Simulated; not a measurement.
# How long does CCSD(T) take for C5H6Ge?

C5H6Ge (SMILES C#CCC#[C][GeH3]) has 12 atoms, and is taken here as neutral and with spin multiplicity 1. A run at the CCSD(T)/def2-SVP level (132 basis functions) finished in 12 s, on 2 threads of an Intel Xeon 6975P-C (Granite Rapids). Every run below took under a minute.

Neighbour distances: Ge–C 1.89 Å, C–C 1.21 to 1.46 Å, Ge–H 1.53 Å, C–H 1.07 to 1.11 Å. Single points, run with an electronic-structure code. Each one ran with 2 threads of an Intel Xeon 6975P-C (Granite Rapids).
- MP2 (def2-TZVPP, 287 functions; 14 frozen orbitals): 7.2 s; energy −2269.16623 hartree, correlation energy −1.02726 hartree
- CCSD(T) (def2-SVP, 132 functions; 14 frozen orbitals): 12 s; energy −2268.60413 hartree, correlation energy −0.94335 hartree

No cost ratio is given, since the runs differ in settings.

Another geometry was used too. Neighbour distances: Ge–C 1.89 Å, C–C 1.20 to 1.45 Å, Ge–H 1.49 Å, C–H 1.05 to 1.10 Å. Single point, run with an electronic-structure code. Settings: def2-SVP (132 functions); no search from other starts. r²SCAN-D4 took 1.3 s on 2 threads of an Intel Xeon 6975P-C (Granite Rapids). Result: energy −2270.45995 hartree, HOMO–LUMO gap 6.29 eV.

The CCSD(T)/def2-SVP run was launched with `dft run input.yaml --threads 2 --pin off --max-ram 5220MiB --events-out events.jsonl --progress --plain --runs-dir runs`.

Times are wall-clock times, each measured once on a host shared with other jobs, which makes it rough. The program was a development build of December 2026, and later builds may differ in speed. Unless noted, its times include a search for a lower state from other starts. The results hold for the settings shown, and need not be converged.
